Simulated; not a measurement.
# What r²SCAN and HSE06 cost for MgGa63N64

The system is a supercell of composition MgGa63N64 with a charge of −1 per cell. A run at the HSE06 level (128 atoms, 1×1×1 shifted k mesh) took 69 s, on one NVIDIA H100 GPU and 11 threads of an AMD EPYC 7R13 (Zen 3).

Cell: 128 atoms, edges of 12.723 Å, angles of 60°, 11.38 Å³ per atom. Single points with forces, populations and analysis of states, computed with an electronic-structure code. Settings: a 1×1×1 shifted k mesh; no spin polarisation; symmetry off. Each run used one NVIDIA H100 GPU and 11 threads of an AMD EPYC 7R13 (Zen 3).

| Method | Basis | Gap (eV) | Largest force (eV/Å) | Wall time | Notes |
| --- | --- | --- | --- | --- | --- |
| r²SCAN | PAW, 500 eV | 2.59 | 0.018 | 8.9 s |  |
| HSE06 | PAW, 420 eV | 3.45 | 0.024 | 69 s | also fields on a grid |

No ratio is drawn from the two times, since the runs differ in settings.

Another structure of this composition, at the start: 128 atoms, edges of 12.760, 12.760 and 10.378 Å, angles of 90°, 90° and 120°, 11.43 Å³ per atom. Relaxation of the atoms, run with an electronic-structure code. Further output: field gradients. Settings: plane waves to 450 eV with PAW; a 1×1×1 k mesh; no spin polarisation. HSE06 took 14 min on 8 threads of an Intel Xeon Platinum 8488C (Sapphire Rapids). Result: gap 3.18 eV.

The HSE06 (single point) run was launched with `dft run in.yaml --threads 11 --pin off --max-ram 161500MiB --runs-dir r --events-out ev --progress --plain --backend cuda --devices 0, --max-vram 75GiB`.

Each time is the wall time of a single run on a host shared with other jobs, which makes it rough. Other jobs may have used the GPU too. The times of the program are those of a development build of December 2026. Gaps lie between the cell's highest filled and lowest empty level on the k mesh. Results belong to these settings; their convergence is not shown here.
